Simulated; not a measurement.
# How long does LC-ωPBE take for C2H3BCl3N?

C2H3BCl3N has 10 atoms, and is taken here with a charge of −1 and with spin multiplicity 2. A run at the LC-ωPBE/STO-3G level (50 basis functions) finished in 23 s, on 4 threads of an Arm Neoverse V1.

Neighbour distances include: B–Cl 1.82 Å, C–N 1.14 Å, C–C 1.44 Å, B–N 1.58 Å. Single point with forces, run with an electronic-structure code. Settings: STO-3G (50 functions); restricted open-shell. LC-ωPBE took 23 s on 4 threads of an Arm Neoverse V1. Result: energy −1520.71444 hartree.

Another geometry was used too. Neighbour distances include: B–Cl 1.64 to 2.17 Å, C–N 1.32 Å, C–C 1.56 Å, B–N 1.20 Å. No bond of normal length joins C2H2BCl3N and H, which come within 1.49 Å. The geometry need not be a minimum. Single point, computed with an electronic-structure code. Settings: 6-31G (81 functions); unrestricted. B97M-V took 12 s on 4 threads of an Arm Neoverse V1. Result: energy −1537.65036 hartree.

The LC-ωPBE/STO-3G run was launched with `dft run in.yaml --threads 4 --pin off --events-out ev --progress --plain --max-ram 11315MiB`.

Times are wall-clock times, each measured once on a shared host, where other jobs can slow it. The times of the program are those of a development build of December 2026. Unless noted, its times include a search for a lower state from other starts. Results belong to these settings; their convergence is not shown here.
